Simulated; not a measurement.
# C2H4O: results and run times by method

C2H4O has 7 atoms, and is taken here as neutral and with spin multiplicity 1. A run at the CCSD(T)/def2-TZVPP level (149 basis functions) finished in 12 s, on 2 threads of an Intel Xeon Platinum 8259CL (Cascade Lake). Every run below took under a minute.

Neighbour distances: C–C 1.20 Å, O–H 0.96 Å, C–H 1.06 to 1.07 Å. No bond of normal length joins C2H2 and H2O, which come within 2.14 Å. Single points, computed with an electronic-structure code. Settings: def2-TZVPP (149 functions). Hardware for each run: 2 threads of an Intel Xeon Platinum 8259CL (Cascade Lake).

| Method | Energy (hartree) | Correlation energy (hartree) | HOMO–LUMO gap (eV) | Wall time | Notes |
| --- | --- | --- | --- | --- | --- |
| PBE-D4 | −153.63947 | – | – | 1.1 s |  |
| r²SCAN-D4 | −153.73587 | – | – | 1.8 s |  |
| B3LYP-D4 | −153.83983 | – | – | 1.4 s |  |
| PBE0-D4 | −153.64464 | – | 8.45 | 1.3 s |  |
| ωB97M-V | −153.76423 | – | – | 3.4 s |  |
| CCSD(T) | −153.53092 | −0.61290 | – | 12 s | 3 frozen orbitals |

At the same numerical settings on the same kind of machine, r²SCAN-D4 took about 1.7 times as long as PBE-D4, ωB97M-V about 3.2 times and CCSD(T) about 11 times.

Neighbour distances at the start: C–C 1.22 Å, O–H 0.98 Å, C–H 1.08 to 1.09 Å. No bond of normal length joins C2H2 and H2O, which come within 2.06 Å. Geometry optimisations, run with an electronic-structure code.

| Method | Basis | Energy (hartree) | Dipole (D) | Wall time | Hardware |
| --- | --- | --- | --- | --- | --- |
| PBE-D4 | def2-SVP (62 functions) | −153.44831 | 2.31 | 4.3 s | 2 threads, AMD EPYC (Zen 3) |
| r²SCAN-D4 | def2-TZVPP (149 functions) | −153.73592 | 2.35 | 20 s | 4 threads, Arm Neoverse N1 |
| B3LYP-D4 | def2-TZVPP (149 functions) | −153.83986 | 2.42 | 18 s | 4 threads, Arm Neoverse N1 |

No ratio to PBE-D4/def2-SVP is drawn for r²SCAN-D4/def2-TZVPP or B3LYP-D4/def2-TZVPP, since the runs differ in hardware and settings.

The CCSD(T)/def2-TZVPP run was launched with `dft run in.yaml --threads 2 --pin off --events-out ev --progress --plain --max-ram 4352MiB`.

Each time is the wall time of a single run on a shared host, where other jobs can slow it. The times of the program are those of a development build of December 2026. Unless noted, its times include a search for a lower state from other starts. The results hold for the settings shown, and need not be converged.
